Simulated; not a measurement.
The cost of calculations on Ag2O

Ag2O has 3 atoms, and is taken here with a charge of −1 and with spin multiplicity 4, which need not be its ground state. A run at the CCSD(T)/def2-TZVPD level (120 basis functions) needed 41 s, on 4 threads of an Arm Neoverse V1, building on an earlier run. Every run below took under a minute.

Neighbour distances: Ag–Ag 3.14 Å, Ag–O 2.15 Å. Single points, run with an electronic-structure code. Settings: def2-TZVPD (120 functions); unrestricted; no search from other starts; core potential; started from an earlier run. Each one ran with 4 threads of an Arm Neoverse V1.

Method      Energy (hartree)  Correlation energy (hartree)  Wall time  Notes
PBE-D4      −369.15777        –                             1.8 s
r²SCAN-D4   −369.27030        –                             4.5 s
HF          −367.10081        –                             1.6 s
B3LYP-D4    −369.31366        –                             2.3 s
HSE06-D4    −369.09947        –                             2.4 s
r²SCAN0-D4  −369.17073        –                             10 s
B2PLYP      −368.85527        –                             4.0 s      1 frozen orbital
RPA@PBE     −368.62548        −1.63738                      3.5 s      1 frozen orbital
CCSD(T)     −368.24550        −1.14469                      41 s       1 frozen orbital

No ratio to PBE-D4 is drawn for the higher levels, because of different settings or a start from an earlier run. The highest filled level lies above zero in at least one run, where the extra charge is then held only by the finite basis.

The CCSD(T) run was launched with:
    dft run in.yaml --threads 4 --pin off --events-out ev --progress --plain --max-ram 3916MiB

Each time is the wall time of a single run on a host shared with other jobs, which makes it rough. The program was a development build of December 2026, and later builds may differ in speed. The results hold for the settings shown, and need not be converged.
